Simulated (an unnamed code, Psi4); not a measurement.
CCSD(T) for Se2

Se2 (SMILES [Se-][Se-]) has 2 atoms, and is taken here with a charge of −2 and with spin multiplicity 1.

Neighbour distances at the start: Se–Se 2.41 Å. Geometry optimisations, computed with the unnamed code. Settings: def2-TZVPPD (114 functions).

Method     Energy (hartree)  Correlation energy (hartree)  Wall time  Hardware                         Notes
PBE-D4     −4802.35456       –                             19 s       2 threads, AMD EPYC (Zen 3)
r²SCAN-D4  −4803.04434       –                             33 s       2 threads, AMD EPYC (Zen 3)
B3LYP-D4   −4803.14790       –                             32 s       2 threads, AMD EPYC (Zen 3)
B2PLYP     −4802.31182       –                             71 s       2 threads, AMD EPYC (Zen 3)      18 frozen orbitals
MP2        −4800.16512       −0.55604                      42 s       1 thread, Intel Xeon at 2.7 GHz  18 frozen orbitals

No ratio to PBE-D4 is drawn for the higher levels, because of different hardware or settings or possibly different numbers of steps.

Another geometry was used too. Neighbour distances: Se–Se 2.54 Å. Single point, run with Psi4 1.11. Settings: cc-pVTZ (86 functions), CCSD(T) (18 frozen orbitals). Result: energy −4800.14804 hartree, correlation energy −0.47599 hartree.

The highest filled level lies above zero in at least one run, where the extra charge is then held only by the finite basis.

The CCSD(T)/cc-pVTZ run was launched with:
    psi4 -i se2.dat -o se2.out -n 1

Each time is the wall time of a single run on a shared host, where other jobs can slow it. The unnamed code was a development build of December 2026, and later builds may differ in speed. Unless noted, its times include a search for a lower state from other starts. The results hold for the settings shown, and need not be converged.
